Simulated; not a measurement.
# What PBE and CCSD(T) cost for AgCl4

AgCl4 has 5 atoms, and is taken here as neutral and with spin multiplicity 2. A run at the CCSD(T)/def2-SVPD level (142 basis functions) took 3.5 min, on 4 threads of an Arm Neoverse V1, building on an earlier run.

Neighbour distances: Ag–Cl 2.34 Å. Single points, computed with an electronic-structure code. Settings: unrestricted; no search from other starts; core potential; started from an earlier run. Each run used 4 threads of an Arm Neoverse V1.
- PBE-D4 (def2-TZVPD, 224 functions): 6.0 s; energy −1987.13108 hartree
- r²SCAN-D4 (def2-TZVPD, 224 functions): 17 s; energy −1987.78406 hartree
- PBE0-D4 (def2-TZVPD, 224 functions): 57 s; energy −1987.20976 hartree
- CCSD(T) (def2-SVPD, 142 functions; 20 frozen orbitals): 3.5 min; energy −1984.44240 hartree, correlation energy −0.99689 hartree

No ratio to PBE-D4/def2-TZVPD is drawn for r²SCAN-D4/def2-TZVPD, PBE0-D4/def2-TZVPD or CCSD(T)/def2-SVPD, because of different settings or a start from an earlier run. ⟨S²⟩ of the unrestricted determinant reaches 1.78, against 0.75 for a pure spin state.

The CCSD(T)/def2-SVPD run was launched with `dft run in.yaml --threads 4 --pin off --events-out ev --progress --plain --max-ram 3916MiB`.

Times are wall-clock times, each measured once on a host shared with other jobs, which makes it rough. The times of the program are those of a development build of December 2026. The results hold for the settings shown, and need not be converged.
